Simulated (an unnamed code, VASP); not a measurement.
# How long does r²SCAN take for IrO?

The system is a periodic cell of composition IrO. A relaxation of cell and atoms at the r²SCAN level (2 atoms, 18×18×18 k mesh) needed 5.7 min in the unnamed code, on 1 thread of an Arm Neoverse V1.

Starting cell: 2 atoms, edges of 3.137 Å, angles of 60.7°, 11.09 Å³ per atom. Relaxation of cell and atoms, run with the unnamed code. Settings: plane waves to 500 eV with PAW; an 18×18×18 k mesh; no spin polarisation. r²SCAN took 5.7 min on 1 thread of an Arm Neoverse V1. Result: relaxed volume 10.90 Å³/atom, no gap.

Starting cell: 2 atoms, space group R-3m, edges of 2.886 Å, angles of 76.2°, 11.13 Å³ per atom. Relaxation of cell and atoms, run with VASP 6.6.1. Settings: plane waves to 600 eV with PAW (Ir, O); a 24×24×24 k mesh; no spin polarisation. PBE result: relaxed volume 11.18 Å³/atom, no gap.

The r²SCAN run was launched with `dft run input.yaml --threads 1 --pin off --max-ram 2560MiB --backend cpu --events-out ev --progress --plain --runs-dir out`.

Times are wall-clock times, each measured once on a host shared with other jobs, which makes it rough. The unnamed code was a development build of December 2026, and later builds may differ in speed. Results belong to these settings; their convergence is not shown here.
